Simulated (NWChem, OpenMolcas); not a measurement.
# How long does CCSD(T) take for CH3FGeO?

CH3FGeO (SMILES C[O][Ge][F]) has 7 atoms, and is taken here as neutral and with spin multiplicity 3, which need not be its ground state. A run at the CCSD(T)/6-31G* level (80 basis functions) took 55 s in OpenMolcas, on 1 thread of an Intel Xeon 6975P-C (Granite Rapids).

Neighbour distances: Ge–F 1.77 Å, Ge–O 1.76 Å, C–O 1.41 Å, C–H 1.09 Å. Single points, computed with OpenMolcas 26.06. Settings: 6-31G* (80 functions). Each run used 1 thread of an Intel Xeon 6975P-C (Granite Rapids).

| Method | Energy (hartree) | Dipole (D) | Wall time | Notes |
| --- | --- | --- | --- | --- |
| PBE | −2291.06150 | 1.09 | 33 s | unrestricted |
| SVWN5 | −2286.90466 | 1.30 | 21 s | unrestricted |
| TPSS | −2291.60114 | 0.95 | 53 s | unrestricted |
| r²SCAN | −2291.48444 | 0.85 | 46 s | unrestricted |
| HF | −2288.92648 | 1.51 | 5.7 s | unrestricted |
| B3LYP | −2291.64437 | 0.94 | 29 s | unrestricted |
| BHLYP | −2291.47899 | 1.01 | 29 s | unrestricted |
| PBE0 | −2291.11609 | 0.84 | 27 s | unrestricted |
| CCSD(T) | −2289.64653 | – | 55 s | 12 frozen orbitals; restricted open-shell |

On like hardware and at like settings, r²SCAN took about 1.4 times as long as PBE, and PBE0 about 0.83 times. A ratio under one can come from fewer iterations or a quieter host. No ratio to PBE is drawn for CCSD(T), since the runs differ in settings.

The geometry is the same as above. Single points, run with NWChem 7.3.0. Settings: 6-31G* (80 functions); unrestricted.

| Method | Energy (hartree) | Correlation energy (hartree) | Dipole (D) | Notes |
| --- | --- | --- | --- | --- |
| HF | −2288.92648 | – | – |  |
| B3LYP | −2291.64437 | – | 0.94 |  |
| MP2 | −2289.62257 | −0.69608 | – | 12 frozen orbitals |

No ratio to HF is drawn for B3LYP or MP2, since the runs differ in hardware or settings.

The CCSD(T) run was launched with `pymolcas mol.inp > mol.log`.

Each time is the wall time of a single run on a host shared with other jobs, which makes it rough. The results hold for the settings shown, and need not be converged.
